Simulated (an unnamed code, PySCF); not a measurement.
# C5H13AlO at 11 levels of theory: results, times and hardware

C5H13AlO has 20 atoms, and is taken here as neutral and with spin multiplicity 1. A run at the CCSD(T)/def2-SVP level (167 basis functions) finished in PySCF, on 4 threads of an Intel Xeon 6975P-C (Granite Rapids).

Neighbour distances include: Al–O 1.71 Å, Al–C 1.96 to 1.97 Å, C–O 1.38 Å, C–C 1.53 Å. Single points, computed with the unnamed code. Settings: def2-TZVPP.

| Method | Energy (hartree) | Dipole (D) | Wall time | Hardware | Notes |
| --- | --- | --- | --- | --- | --- |
| LDA | −512.68255 | 0.85 | 1.8 s | 8 threads, Intel Xeon 6975P-C (Granite Rapids) | also forces |
| PBE-D4 | −515.68186 | 0.81 | 2.1 s | 8 threads, Intel Xeon 6975P-C (Granite Rapids) | also forces |
| B97M-V | −516.09846 | 0.81 | 6.2 s | 8 threads, Intel Xeon 6975P-C (Granite Rapids) | also forces |
| r²SCAN-D4 | −515.98718 | 0.83 | 3.0 s | 8 threads, Intel Xeon 6975P-C (Granite Rapids) | also forces |
| B3LYP-D4 | −516.23695 | 0.87 | 4.6 s | 8 threads, Intel Xeon 6975P-C (Granite Rapids) | also forces |
| PBE0-D4 | −515.74186 | 0.87 | 3.9 s | 8 threads, Intel Xeon 6975P-C (Granite Rapids) | also forces |
| ωB97M-V | −516.01357 | 0.88 | 7.5 s | 8 threads, Intel Xeon 6975P-C (Granite Rapids) | also forces |
| PBE-QIDH | −515.60672 | – | 5.5 s | 8 threads, Intel Xeon 6975P-C (Granite Rapids) |  |
| MP2 | −515.05084 | – | 3.8 s | 8 threads, Intel Xeon 6975P-C (Granite Rapids) |  |
| CCSD(T) | −515.16906 | – | 31 s | 1 × NVIDIA H100 + 2 threads, AMD EPYC 7R13 (Zen 3) |  |

With matching settings and hardware, r²SCAN-D4 took about 1.4 times as long as PBE-D4, and ωB97M-V about 3.6 times. No ratio to PBE-D4 is drawn for PBE-QIDH, MP2 or CCSD(T), since the runs differ in hardware or settings.

Neighbour distances include: Al–O 1.71 Å, Al–C 1.96 to 1.97 Å, C–O 1.38 Å, C–C 1.53 Å. Single points, computed with PySCF 2.14.0. Settings: density fitting. Each run used 4 threads of an Intel Xeon 6975P-C (Granite Rapids).

| Method | Basis | Energy (hartree) | Correlation energy (hartree) | HOMO–LUMO gap (eV) | Dipole (D) | Notes |
| --- | --- | --- | --- | --- | --- | --- |
| PBE-D4 | def2-TZVPP (410 functions) | −515.68203 | – | 4.89 | 0.81 |  |
| r²SCAN-D4 | def2-TZVPP (410 functions) | −515.98732 | – | 5.49 | 0.83 |  |
| PBE0-D4 | def2-TZVPP (410 functions) | −515.74196 | – | 6.93 | 0.88 |  |
| B2PLYP | def2-TZVPP (410 functions) | −515.81566 | – | – | – | 11 frozen orbitals |
| MP2 | def2-TZVPP (410 functions) | −515.05042 | −1.19859 | – | – | 11 frozen orbitals |
| CCSD(T) | def2-SVP (167 functions) | −514.54458 | −1.08366 | – | – | 11 frozen orbitals |

The CCSD(T)/def2-SVP run was launched with `python input.py`.

Times are wall-clock times, each measured once on a shared host, where other jobs can slow it. Other jobs may have used the GPU too. The times of the unnamed code are those of a development build of December 2026. Unless noted, its times include a search for a lower state from other starts. Results belong to these settings; their convergence is not shown here.
